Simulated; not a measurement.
# The cost of calculations on Na3AlAs2

The system is a crystal of composition Na3AlAs2. A relaxation of cell and atoms at the r²SCAN+rVV10 level (12 atoms, 6×6×6 k mesh) finished in 3.0 min, on 4 threads of an Arm Neoverse V2. Every run below took under five minutes.

Starting cell: 12 atoms, space group Ibam, edges of 8.220 Å, angles of 130.7°, 68.2° and 136°, 23.94 Å³ per atom. Relaxation of cell and atoms, computed with an electronic-structure code. Settings: plane waves to 500 eV with PAW; a 6×6×6 k mesh; no spin polarisation. r²SCAN+rVV10 took 3.0 min on 4 threads of an Arm Neoverse V2. Result: relaxed volume 23.64 Å³/atom, gap 1.54 eV.

Starting cell: 12 atoms, space group Ibam, edges of 8.205 Å, angles of 130.1°, 68.8° and 135.9°, 24.07 Å³ per atom. Relaxation of cell and atoms, run with an electronic-structure code. Settings: plane waves to 420 eV with PAW; a 6×6×6 k mesh; no spin polarisation. PBE took 3.7 min on 1 thread of an Arm Neoverse V2. Result: relaxed volume 24.80 Å³/atom, gap 0.86 eV.

The r²SCAN+rVV10 run was launched with `dft run input.yaml --threads 4 --pin off --max-ram 4608MiB --backend cpu --events-out ev --progress --plain --runs-dir out`.

Times are wall-clock times, each measured once on a shared host, where other jobs can slow it. The program was a development build of December 2026, and later builds may differ in speed. Gaps are read on the k mesh, which can miss the band edges. The results hold for the settings shown, and need not be converged.
